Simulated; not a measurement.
C6H5F3OTi: results and run times by method

C6H5F3OTi has 16 atoms, and is taken here as neutral and with spin multiplicity 3, which need not be its ground state. A run at the PBE0-D4/def2-TZVP level (385 basis functions) needed 3.3 min, on 4 threads of an Arm Neoverse V1.

Neighbour distances include: Ti–F 1.76 Å, Ti–O 1.78 Å, C–O 1.36 Å, C–C 1.40 to 1.41 Å. Single points, run with an electronic-structure code. Settings: def2-TZVP (385 functions); unrestricted; no search from other starts. Each run used 4 threads of an Arm Neoverse V1.

Method     Energy (hartree)  Wall time  Notes
PBE-D4     −1455.44330       21 s       started from an earlier run
r²SCAN-D4  −1455.98603       91 s       started from an earlier run
PBE0-D4    −1455.44495       3.3 min

No ratio to PBE-D4 is drawn for r²SCAN-D4 or PBE0-D4, because of different settings or a start from an earlier run.

The PBE0-D4 run was launched with:
    dft run in.yaml --threads 4 --pin off --events-out ev --progress --plain --max-ram 6963MiB

Times are wall-clock times, each measured once on a shared host, where other jobs can slow it. The program was a development build of December 2026, and later builds may differ in speed. Results belong to these settings; their convergence is not shown here.
